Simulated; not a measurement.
# The cost of calculations on TiH3OCl3

TiH3OCl3 has 8 atoms, and is taken here as neutral and with spin multiplicity 1. A geometry optimisation at the PBE0-D4/def2-SVP level (114 basis functions) needed 27 s, on 4 threads of an Arm Neoverse V1.

Neighbour distances at the start include: Ti–Cl 2.17 Å, Ti–O 1.73 Å, Ti–H 1.70 Å, Cl–H 1.34 Å. No bond of normal length joins TiH2OCl2 and HCl, which come within 1.86 Å. Geometry optimisation, computed with an electronic-structure code. Settings: def2-SVP (114 functions). PBE0-D4 took 27 s on 4 threads of an Arm Neoverse V1. Result: energy −2305.93451 hartree, dipole 1.17 D.

Neighbour distances at the start include: Ti–Cl 2.19 to 2.20 Å, Ti–O 1.75 Å, Ti–H 1.87 Å, Cl–H 1.32 Å. No bond of normal length joins TiH2OCl2 and HCl, which come within 1.92 Å. Geometry optimisation, run with an electronic-structure code. Settings: def2-SVP (114 functions). revPBE took 1.9 min on 2 threads of an Arm Neoverse N1. Result: energy −2306.29880 hartree, dipole 4.74 D.

The PBE0-D4 run was launched with `dft run input.yaml --threads 4 --pin off --max-ram 5120MiB --backend cpu --events-out ev --progress --plain --runs-dir out`.

Times are wall-clock times, each measured once on a shared host, where other jobs can slow it. The times of the program are those of a development build of December 2026. Unless noted, its times include a search for a lower state from other starts. The results hold for the settings shown, and need not be converged.
